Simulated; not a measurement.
# C6H7ClFN: results and run times by method

C6H7ClFN (SMILES CC(CCl)=C(C#N)CF) has 16 atoms, and is taken here as neutral and with spin multiplicity 1. A run at the CCSD(T)/def2-SVP level (165 basis functions) needed 85 s, on 4 threads of an Arm Neoverse V1.

Neighbour distances include: C–Cl 1.80 Å, C–F 1.38 Å, C–N 1.16 Å, C–C 1.35 to 1.51 Å. Single points, computed with an electronic-structure code. Each run used 4 threads of an Arm Neoverse V1.

| Method | Basis | Energy (hartree) | Correlation energy (hartree) | Wall time | Notes |
| --- | --- | --- | --- | --- | --- |
| MP2 | def2-TZVPP (388 functions) | −846.40249 | −1.60222 | 18 s | 13 frozen orbitals |
| CCSD(T) | def2-SVP (165 functions) | −845.58452 | −1.38730 | 85 s | 13 frozen orbitals |

No ratio is drawn from the two times, since the runs differ in settings.

Another geometry was used too. Neighbour distances include: C–Cl 1.81 Å, C–F 1.38 Å, C–N 1.15 Å, C–C 1.35 to 1.51 Å. Single point, computed with an electronic-structure code. Settings: def2-SVP (165 functions); no search from other starts. r²SCAN-D4 took 2.3 s on 4 threads of an Arm Neoverse V1. Result: energy −846.92996 hartree.

The CCSD(T)/def2-SVP run was launched with `dft run input.yaml --threads 4 --pin off --max-ram 7830MiB --events-out events.jsonl --progress --plain --runs-dir runs`.

Each time is the wall time of a single run on a shared host, where other jobs can slow it. The times of the program are those of a development build of December 2026. Unless noted, its times include a search for a lower state from other starts. The results hold for the settings shown, and need not be converged.
